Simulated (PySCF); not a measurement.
# C18H16Si: results and run times by method

C18H16Si (SMILES c1ccc([SiH](c2ccccc2)c2ccccc2)cc1) has 35 atoms, and is taken here as neutral and with spin multiplicity 1. An NMR calculation at the B3LYP/pcSseg-1 level (410 basis functions) finished in 92 s in PySCF, on 2 threads of an AMD EPYC 9R45 (Zen 5). Every run below took under five minutes.

Neighbour distances: Si–C 1.88 Å, C–C 1.39 to 1.40 Å, Si–H 1.50 Å, C–H 1.09 Å. NMR calculations, computed with PySCF 2.14.0 (with in-house routines). Settings: pcSseg-1 (410 functions); density fitting. Each one ran with 2 threads of an AMD EPYC 9R45 (Zen 5).
- B3LYP: 92 s; mean C shielding 40.8 ppm, mean H shielding 24.12 ppm, HOMO–LUMO gap 6.05 eV
- PBE0 (also fields on a grid): 2.0 min; mean C shielding 46.6 ppm, mean H shielding 23.86 ppm, HOMO–LUMO gap 6.43 eV

No ratio is drawn from the two times, since the runs differ in settings.

Times are wall-clock times, each measured once on a shared host, where other jobs can slow it. The results hold for the settings shown, and need not be converged.
